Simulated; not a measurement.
# Timings for CH2InNO: PBE, PBE0 and more

CH2InNO has 6 atoms, and is taken here with a charge of −1 and with spin multiplicity 2. A run at the PBE0-D4/def2-TZVPD level (188 basis functions) took 3.6 s, on 4 threads of an Arm Neoverse V1, building on an earlier run. Every run below took under ten seconds.

Neighbour distances: In–N 2.05 Å, C–O 1.17 Å, C–N 1.20 Å, In–H 1.71 Å. Single points, computed with an electronic-structure code. Settings: def2-TZVPD (188 functions); unrestricted; no search from other starts; core potential; started from an earlier run. Hardware for each run: 4 threads of an Arm Neoverse V1.
- PBE-D4: 2.4 s; energy −359.34129 hartree
- r²SCAN-D4: 6.0 s; energy −359.50872 hartree
- PBE0-D4: 3.6 s; energy −359.33347 hartree

No ratio to PBE-D4 is drawn for r²SCAN-D4 or PBE0-D4, because of a start from an earlier run. The highest filled level lies above zero in at least one run, where the extra charge is then held only by the finite basis.

The PBE0-D4 run was launched with `dft run in.yaml --threads 4 --pin off --events-out ev --progress --plain --max-ram 3916MiB`.

Each time is the wall time of a single run on a shared host, where other jobs can slow it. The program was a development build of December 2026, and later builds may differ in speed. The results hold for the settings shown, and need not be converged.
